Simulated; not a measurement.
# The cost of calculations on SiH4S2O

SiH4S2O (SMILES OSS[SiH3]) has 8 atoms, and is taken here as neutral and with spin multiplicity 1. A geometry optimisation at the B3LYP-D4/STO-3G level (36 basis functions) took 22 s, on 1 thread of an Intel Xeon at 2.7 GHz. Every run below took under five minutes.

Neighbour distances at the start include: S–S 2.04 Å, Si–S 2.17 Å, S–O 1.66 Å, Si–H 1.45 to 1.46 Å. Geometry optimisations, computed with an electronic-structure code.

| Method | Basis | Energy (hartree) | Dipole (D) | Wall time | Hardware |
| --- | --- | --- | --- | --- | --- |
| B3LYP-D4 | STO-3G (36 functions) | −1150.27476 | 0.46 | 22 s | 1 thread, Intel Xeon at 2.7 GHz |
| BHLYP | def2-SVP (88 functions) | −1163.04317 | 0.52 | 91 s | 1 thread, Intel Xeon at 2.5 GHz (Skylake/Cascade Lake) |

No cost ratio is given, since the runs differ in hardware and settings.

The B3LYP-D4/STO-3G run was launched with `dft run input.yaml --threads 1 --pin off --max-ram 2048MiB --backend cpu --events-out ev --progress --plain --runs-dir out`.

Times are wall-clock times, each measured once on a host shared with other jobs, which makes it rough. The program was a development build of December 2026, and later builds may differ in speed. Unless noted, its times include a search for a lower state from other starts. The results hold for the settings shown, and need not be converged.
